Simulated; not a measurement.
# BN2H5 at 2 levels of theory: results, times and hardware

BN2H5 has 8 atoms, and is taken here with a charge of +1 and with spin multiplicity 2. A run at the PBE0/def2-TZVPD level (156 basis functions) finished in 15 s, on 1 thread of an Arm Neoverse V2. Every run below took under a minute.

Neighbour distances: B–N 1.41 Å, N–H 1.01 Å, B–H 1.21 Å. Single point, computed with an electronic-structure code. Settings: def2-TZVPD (156 functions); unrestricted. PBE0 took 15 s on 1 thread of an Arm Neoverse V2. Result: energy −136.99714 hartree.

Another geometry was used too. Neighbour distances: B–N 1.42 Å, N–H 1.02 Å, B–H 1.22 Å. Single point, computed with an electronic-structure code. Settings: def2-SVP (67 functions); unrestricted. PBE took 8.4 s on 1 thread of an Arm Neoverse V1. Result: energy −136.83356 hartree.

The PBE0/def2-TZVPD run was launched with `dft run input.yaml --threads 1 --pin off --max-ram 2610MiB --events-out events.jsonl --progress --plain --runs-dir runs`.

Times are wall-clock times, each measured once on a host shared with other jobs, which makes it rough. The program was a development build of December 2026, and later builds may differ in speed. Unless noted, its times include a search for a lower state from other starts. Results belong to these settings; their convergence is not shown here.
